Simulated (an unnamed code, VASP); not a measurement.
# TiPt19: results and run times by method

The system is a slab of composition TiPt19. A relaxation of the atoms at the r²SCAN+rVV10 level (20 atoms, 6×6×1 k mesh) took 1.9 min in the unnamed code, on 4 threads of an AMD EPYC 9R45 (Zen 5).

Starting cell: 20 atoms, edges of 5.550, 5.550 and 21.064 Å, angles of 90°, 90° and 120°. Relaxation of the atoms, computed with the unnamed code. Settings: plane waves to 500 eV with PAW (an earlier set); a 6×6×1 k mesh; no spin polarisation. r²SCAN+rVV10 took 1.9 min on 4 threads of an AMD EPYC 9R45 (Zen 5). Result: no gap.

Another structure of this composition, at the start: 20 atoms, edges of 5.541, 5.541 and 21.048 Å, angles of 90°, 90° and 120°. Relaxation of the atoms, computed with VASP 6.6.1. Settings: plane waves to 450 eV with PAW (Pt, Ti_sv); a 9×9×1 k mesh; no spin polarisation; PBEsol. Result: no gap.

The r²SCAN+rVV10 run was launched with `dft run input.yaml --threads 4 --pin off --max-ram 10240MiB --backend cpu --events-out ev --progress --plain --runs-dir out`.

Times are wall-clock times, each measured once on a shared host, where other jobs can slow it. The unnamed code was a development build of December 2026, and later builds may differ in speed. Results belong to these settings; their convergence is not shown here.
